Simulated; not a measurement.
# Hf31H2O64 at 2 levels of theory: results, times and hardware

The system is a supercell of composition Hf31H2O64 with a charge of −1 per cell. A run at the r²SCAN level (97 atoms, 1×1×1 k mesh) needed 7.6 s, on one NVIDIA H100 GPU and 4 threads of an AMD EPYC 7R13 (Zen 3). Every run below took under ten seconds.

Cell: 97 atoms, edges of 10.323, 10.425 and 10.705 Å, angles of 90°, 99.7° and 90°, 11.71 Å³ per atom. Single points with forces, run with an electronic-structure code. Settings: a 1×1×1 k mesh; spin-polarised; total moment held. Each one ran with one NVIDIA H100 GPU and 4 threads of an AMD EPYC 7R13 (Zen 3).
- PBE (plane waves to 420 eV with PAW (an earlier set); started from an earlier run): 4.5 s; gap 0.09 eV, largest force 0.031 eV/Å, net moment 1.00 μB
- r²SCAN (plane waves to 500 eV with PAW (an earlier set)): 7.6 s; gap 0.10 eV, largest force 0.417 eV/Å, net moment 1.00 μB

No cost ratio is given, since the runs differ in settings.

Each time is the wall time of a single run on a shared host, where other jobs can slow it. Other jobs may have used the GPU too. The program was a development build of December 2026, and later builds may differ in speed. With spin, its times can include a search for a lower state. Gaps lie between the cell's highest filled and lowest empty level on the k mesh. Results belong to these settings; their convergence is not shown here.
